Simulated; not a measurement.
# The cost of calculations on GaBSiHF

GaBSiHF (SMILES FB[Si][Ga]) has 5 atoms, and is taken here as neutral and with spin multiplicity 3, which need not be its ground state. A run at the CCSD(T)/def2-TZVP level (153 basis functions) finished in 2.5 min, on 1 thread of an Intel Xeon Platinum 8375C (Ice Lake). Every run below took under five minutes.

Neighbour distances: Ga–Si 2.43 Å, B–Si 2.06 Å, B–F 1.34 Å, B–H 1.22 Å. Single point, run with an electronic-structure code. Settings: def2-TZVP (153 functions); unrestricted. CCSD(T) (16 frozen orbitals) took 2.5 min on 1 thread of an Intel Xeon Platinum 8375C (Ice Lake). Result: energy −2337.60792 hartree, correlation energy −0.67534 hartree.

Another geometry was used too. Neighbour distances: Ga–Si 2.55 Å, B–Si 1.87 Å, B–F 1.54 Å, B–H 1.17 Å. Single point, computed with an electronic-structure code. Settings: def2-SVP (83 functions); unrestricted; no search from other starts. r²SCAN-D4 took 3.9 s on 1 thread of an Intel Xeon Platinum 8375C (Ice Lake). Result: energy −2339.05669 hartree.

The CCSD(T)/def2-TZVP run was launched with `dft run input.yaml --threads 1 --pin off --max-ram 2610MiB --events-out events.jsonl --progress --plain --runs-dir runs`.

Each time is the wall time of a single run on a shared host, where other jobs can slow it. The program was a development build of December 2026, and later builds may differ in speed. Unless noted, its times include a search for a lower state from other starts. The results hold for the settings shown, and need not be converged.
